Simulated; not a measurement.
How long does CCSD(T) take for InGa2?

InGa2 has 3 atoms, and is taken here with a charge of +1 and with spin multiplicity 1. A run at the CCSD(T)/def2-TZVPP level (146 basis functions) needed 57 s, on 4 threads of an Arm Neoverse V2, building on an earlier run. Every run below took under a minute.

Neighbour distances: In–Ga 2.82 Å, Ga–Ga 2.47 Å. Single points, run with an electronic-structure code. Settings: no search from other starts; core potential; started from an earlier run. Hardware for each run: 4 threads of an Arm Neoverse V2.

Method     Basis                       Energy (hartree)  Correlation energy (hartree)  HOMO–LUMO gap (eV)  Wall time  Notes
PBE-D4     def2-TZVP (146 functions)   −4039.03212       –                             –                   1.8 s
r²SCAN-D4  def2-TZVP (146 functions)   −4039.63463       –                             0.02                3.6 s
PBE0-D4    def2-TZVP (146 functions)   −4039.09116       –                             1.15                5.5 s
CCSD(T)    def2-TZVPP (146 functions)  −4036.16045       −0.69609                      –                   57 s       22 frozen orbitals

No ratio to PBE-D4/def2-TZVP is drawn for r²SCAN-D4/def2-TZVP, PBE0-D4/def2-TZVP or CCSD(T)/def2-TZVPP, because of different settings or a start from an earlier run.

The CCSD(T)/def2-TZVPP run was launched with:
    dft run in.yaml --threads 4 --pin off --events-out ev --progress --plain --max-ram 3916MiB

Each time is the wall time of a single run on a shared host, where other jobs can slow it. The program was a development build of December 2026, and later builds may differ in speed. The results hold for the settings shown, and need not be converged.
